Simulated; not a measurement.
# Timings for GaBGeH2Cl: HF and r²SCAN

GaBGeH2Cl (SMILES [H][Ga]1<-[Cl][BH][Ge]1) has 6 atoms, and is taken here as neutral and with spin multiplicity 2. A run at the r²SCAN-D4/def2-SVP level (106 basis functions) needed 3.6 s, on 2 threads of an Intel Xeon Platinum 8488C (Sapphire Rapids). Every run below took under a minute.

Neighbour distances include: Ga–Ge 2.52 Å, Ga–Cl 2.47 Å, B–Ge 2.04 Å, B–Cl 1.79 Å. Single points, computed with an electronic-structure code. Settings: unrestricted. Hardware for each run: 2 threads of an Intel Xeon Platinum 8488C (Sapphire Rapids).
- r²SCAN-D4 (def2-SVP, 106 functions; no search from other starts): 3.6 s; energy −4487.35641 hartree
- HF (STO-3G, 52 functions): 16 s; energy −4432.80315 hartree

No cost ratio is given, since the runs differ in settings. ⟨S²⟩ of the unrestricted determinant reaches 1.50, against 0.75 for a pure spin state.

The r²SCAN-D4/def2-SVP run was launched with `dft run input.yaml --threads 2 --pin off --max-ram 4350MiB --events-out events.jsonl --progress --plain --runs-dir runs`.

Each time is the wall time of a single run on a host shared with other jobs, which makes it rough. The times of the program are those of a development build of December 2026. Unless noted, its times include a search for a lower state from other starts. Results belong to these settings; their convergence is not shown here.
